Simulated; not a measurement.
# C4H2Te: results and run times by method

C4H2Te has 7 atoms, and is taken here with a charge of −1 and with spin multiplicity 2. A run at the PBE0-D4/def2-TZVPD level (225 basis functions) finished in 24 s, on 2 threads of an Arm Neoverse V2, building on an earlier run. Every run below took under a minute.

Neighbour distances: C–Te 2.05 Å, C–C 1.23 Å, C–H 1.08 Å. Single points, run with an electronic-structure code. Settings: def2-TZVPD (225 functions); unrestricted; no search from other starts; core potential; started from an earlier run. Each run used 2 threads of an Arm Neoverse V2.
- PBE-D4: 13 s; energy −421.34486 hartree
- r²SCAN-D4: 36 s; energy −421.55122 hartree
- PBE0-D4: 24 s; energy −421.35824 hartree

No ratio to PBE-D4 is drawn for r²SCAN-D4 or PBE0-D4, because of a start from an earlier run. The highest filled level lies above zero in at least one run, where the extra charge is then held only by the finite basis.

The PBE0-D4 run was launched with `dft run in.yaml --threads 2 --pin off --events-out ev --progress --plain --max-ram 4352MiB`.

Times are wall-clock times, each measured once on a shared host, where other jobs can slow it. The times of the program are those of a development build of December 2026. The results hold for the settings shown, and need not be converged.
